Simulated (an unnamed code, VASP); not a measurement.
# How long does HSE06 take for Ga14Al2As16?

The system is an interface cell of composition Ga14Al2As16. A run at the HSE06 level (32 atoms, 4×4×1 k mesh) needed 48 s in the unnamed code, on one NVIDIA GB300 GPU and 8 threads of an Arm Neoverse V2.

Cell: 32 atoms, edges of 3.989, 3.989 and 52.580 Å, angles of 90°, 90° and 120°. Single point with forces, populations and analysis of states, computed with the unnamed code. Settings: plane waves to 420 eV with PAW; a 4×4×1 k mesh; no spin polarisation. HSE06 took 48 s on one NVIDIA GB300 GPU and 8 threads of an Arm Neoverse V2. Result: gap 1.49 eV, largest force 0.059 eV/Å.

The cell is the same as above. Single point with forces, stress and fields on a grid, run with VASP 6.6.1. Settings: plane waves to 400 eV with PAW (Al, As, Ga_d); a 6×6×1 k mesh; no spin polarisation; PBEsol with 1 MPI rank on an Intel Xeon. Result: gap 0.54 eV, largest force 0.019 eV/Å.

The HSE06 run was launched with `dft run in.yaml --threads 8 --pin off --max-ram 118750MiB --runs-dir r --events-out ev --progress --plain --backend cuda --devices 0,`.

Each time is the wall time of a single run on a shared host, where other jobs can slow it. Other jobs may have used the GPU too. The unnamed code was a development build of December 2026, and later builds may differ in speed. Gaps lie between the cell's highest filled and lowest empty level on the k mesh. Results belong to these settings; their convergence is not shown here.
